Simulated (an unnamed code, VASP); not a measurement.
# RbAgI2 at 5 levels of theory: results, times and hardware

The system is a crystal of composition RbAgI2. A run at the G₀W₀@PBE level (4 atoms, 4×4×2 k mesh) took 51 min in VASP, with 1 MPI rank on an Intel Xeon.

Cell: 4 atoms, space group P4/mmm, edges of 4.810, 4.810 and 6.780 Å, angles of 90°, 39.21 Å³ per atom. Single points, run with VASP 6.6.1. Settings: no spin polarisation.

| Method | Basis | k mesh | Gap (eV) | Pressure (GPa) | Wall time | Hardware | Notes |
| --- | --- | --- | --- | --- | --- | --- | --- |
| PBE | PAW (Ag, I, Rb_sv), 500 eV | 4×4×2 | 0.98 | 0.6 | 30 s | 1 MPI rank, Intel Xeon | also forces and stress |
| r²SCAN | PAW (Ag, I, Rb_sv), 550 eV | 4×4×2 | 1.50 | 0.0 | 2.3 min | 1 MPI rank, Intel Xeon | also forces and stress |
| HSE06 | PAW (Ag, I, Rb_sv), 400 eV | 4×4×2 | 2.09 | 0.4 | 23 min | 1 MPI rank, Intel Xeon | also forces and stress |
| PBE0 | PAW (Ag, I, Rb_sv), 400 eV | 4×4×4 | 2.75 | 0.2 | 15 min | 4 MPI ranks, Intel Xeon Platinum 8375C (Ice Lake) | also forces and stress |
| G₀W₀@PBE | PAW (Ag_GW, I_GW, Rb_sv_GW), 500 eV | 4×4×2 | 2.16 | – | 51 min | 1 MPI rank, Intel Xeon | 427 bands; screening to 100 eV; PRECFOCK = Fast |

No ratio to PBE is drawn for the higher levels, since the runs differ in hardware or settings. The 2.16 eV of G₀W₀@PBE is a quasiparticle gap; its starting point has 0.97 eV. The times of r²SCAN, HSE06 and PBE0 include a first step with PBE, which took 36 s, 26 s and 10 s. Of the 51 min for G₀W₀@PBE, the GW step itself took 28 min.

Starting cell: 4 atoms, space group P4/mmm, edges of 4.858, 4.858 and 6.846 Å, angles of 90°, 40.39 Å³ per atom. Relaxation of cell and atoms, computed with the unnamed code. Settings: plane waves to 500 eV with PAW; a 6×6×4 k mesh; no spin polarisation; r²SCAN. Result: relaxed volume 39.21 Å³/atom, gap 1.53 eV.

Each step of the G₀W₀@PBE run was launched with `mpirun -np 1 vasp_std > vasp.out`.

Times are wall-clock times, each measured once on a host shared with other jobs, which makes it rough. Gaps are read on the k mesh, which can miss the band edges. Results belong to these settings; their convergence is not shown here.
